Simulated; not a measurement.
# C4H11Si at 2 levels of theory: results, times and hardware

C4H11Si (SMILES CCC(C)[SiH2+]) has 16 atoms, and is taken here with a charge of +1 and with spin multiplicity 1. A run at the r²SCAN-D4/def2-SVP level (129 basis functions) needed 2.8 s, on 2 threads of an Arm Neoverse V1. Every run below took under ten seconds.

Neighbour distances: Si–C 1.89 Å, C–C 1.52 to 1.55 Å, Si–H 1.46 Å, C–H 1.09 to 1.10 Å. Single points, run with an electronic-structure code. Each one ran with 2 threads of an Arm Neoverse V1.
- r²SCAN-D4 (def2-SVP, 129 functions; no search from other starts): 2.8 s; energy −447.88349 hartree
- HF (STO-3G, 40 functions): 0.22 s; energy −441.44053 hartree

No cost ratio is given, since the runs differ in settings.

The r²SCAN-D4/def2-SVP run was launched with `dft run input.yaml --threads 2 --pin off --max-ram 4350MiB --events-out events.jsonl --progress --plain --runs-dir runs`.

Times are wall-clock times, each measured once on a shared host, where other jobs can slow it. The program was a development build of December 2026, and later builds may differ in speed. Unless noted, its times include a search for a lower state from other starts. Results belong to these settings; their convergence is not shown here.
